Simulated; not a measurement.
# What HF and r²SCAN cost for C2H3AlGe

C2H3AlGe (SMILES [CH][C]1=[GeH][AlH]1) has 7 atoms, and is taken here as neutral and with spin multiplicity 1. A run at the r²SCAN-D4/def2-SVP level (93 basis functions) took 1.5 s, on 2 threads of an Arm Neoverse V2. Every run below took under ten seconds.

Neighbour distances include: Al–Ge 2.36 Å, Ge–C 2.10 Å, Al–C 2.23 Å, C–C 1.22 Å. Single points, computed with an electronic-structure code. Each one ran with 2 threads of an Arm Neoverse V2.

| Method | Basis | Energy (hartree) | Wall time | Notes |
| --- | --- | --- | --- | --- |
| r²SCAN-D4 | def2-SVP (93 functions) | −2396.86201 | 1.5 s | no search from other starts |
| HF | STO-3G (40 functions) | −2367.14233 | 0.14 s |  |

No cost ratio is given, since the runs differ in settings.

The r²SCAN-D4/def2-SVP run was launched with `dft run input.yaml --threads 2 --pin off --max-ram 4350MiB --events-out events.jsonl --progress --plain --runs-dir runs`.

Times are wall-clock times, each measured once on a shared host, where other jobs can slow it. The program was a development build of December 2026, and later builds may differ in speed. Unless noted, its times include a search for a lower state from other starts. The results hold for the settings shown, and need not be converged.
